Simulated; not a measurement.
# BGeSiH6F at 2 levels of theory: results, times and hardware

BGeSiH6F (SMILES [BH3-][Si+](F)[GeH3]) has 10 atoms, and is taken here as neutral and with spin multiplicity 1. A run at the r²SCAN-D4/def2-SVP level (108 basis functions) took 1.7 s, on 2 threads of an Arm Neoverse V2. Every run below took under ten seconds.

Neighbour distances include: Ge–Si 2.39 Å, Si–F 1.63 Å, B–Si 1.95 Å, Ge–H 1.50 Å. Single points, run with an electronic-structure code. Each run used 2 threads of an Arm Neoverse V2.
- r²SCAN-D4 (def2-SVP, 108 functions; no search from other starts): 1.7 s; energy −2494.23886 hartree
- HF (STO-3G, 43 functions): 0.16 s; energy −2463.25093 hartree

No ratio is drawn from the two times, since the runs differ in settings.

The r²SCAN-D4/def2-SVP run was launched with `dft run input.yaml --threads 2 --pin off --max-ram 4350MiB --events-out events.jsonl --progress --plain --runs-dir runs`.

Each time is the wall time of a single run on a host shared with other jobs, which makes it rough. The program was a development build of December 2026, and later builds may differ in speed. Unless noted, its times include a search for a lower state from other starts. Results belong to these settings; their convergence is not shown here.
